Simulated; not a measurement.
# The cost of calculations on C5H12AlB

C5H12AlB has 19 atoms, and is taken here as neutral and with spin multiplicity 1. A run at the CCSD(T)/def2-SVP level (162 basis functions) finished in 47 s, on 4 threads of an Arm Neoverse V1. Every run below took under a minute.

Neighbour distances include: Al–C 1.97 to 2.39 Å, C–C 1.54 to 1.58 Å, B–C 1.56 to 1.89 Å, Al–H 1.59 Å. Single points, run with an electronic-structure code. Hardware for each run: 4 threads of an Arm Neoverse V1.

| Method | Basis | Energy (hartree) | Correlation energy (hartree) | Wall time | Notes |
| --- | --- | --- | --- | --- | --- |
| MP2 | def2-TZVPP (396 functions) | −464.02067 | −1.06690 | 14 s | 11 frozen orbitals |
| CCSD(T) | def2-SVP (162 functions) | −463.62412 | −0.98902 | 47 s | 11 frozen orbitals |

No ratio is drawn from the two times, since the runs differ in settings.

The CCSD(T)/def2-SVP run was launched with `dft run input.yaml --threads 4 --pin off --max-ram 7830MiB --events-out events.jsonl --progress --plain --runs-dir runs`.

Each time is the wall time of a single run on a host shared with other jobs, which makes it rough. The program was a development build of December 2026, and later builds may differ in speed. Unless noted, its times include a search for a lower state from other starts. Results belong to these settings; their convergence is not shown here.
